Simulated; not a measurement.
# Timings for Mg14SnBi: PBE and r²SCAN

The system is a crystal of composition Mg14SnBi. A run at the r²SCAN level (16 atoms, 4×6×6 k mesh) finished in 2.9 min, on 1 thread of an Intel Xeon 6975P-C (Granite Rapids). Every run below took under five minutes.

Cell: 16 atoms, space group Amm2, edges of 10.356, 6.415 and 6.415 Å, angles of 63.1°, 90° and 90°, 23.75 Å³ per atom. Single points with forces, stress, populations and field gradients, run with an electronic-structure code. Settings: no spin polarisation. Hardware for each run: 1 thread of an Intel Xeon 6975P-C (Granite Rapids).

| Method | Basis | k mesh | Gap (eV) | Pressure (GPa) | Largest force (eV/Å) | Wall time | Notes |
| --- | --- | --- | --- | --- | --- | --- | --- |
| PBE | PAW, 420 eV | 3×5×5 | none | 0.1 | 0.093 | 42 s |  |
| r²SCAN | PAW, 500 eV | 4×6×6 | none | −0.9 | 0.114 | 2.9 min | also fields on a grid |

No ratio is drawn from the two times, since the runs differ in settings.

The r²SCAN run was launched with `dft run input.yaml --threads 1 --pin off --max-ram 2560MiB --backend cpu --events-out ev --progress --plain --runs-dir out`.

Each time is the wall time of a single run on a shared host, where other jobs can slow it. The program was a development build of December 2026, and later builds may differ in speed. The results hold for the settings shown, and need not be converged.
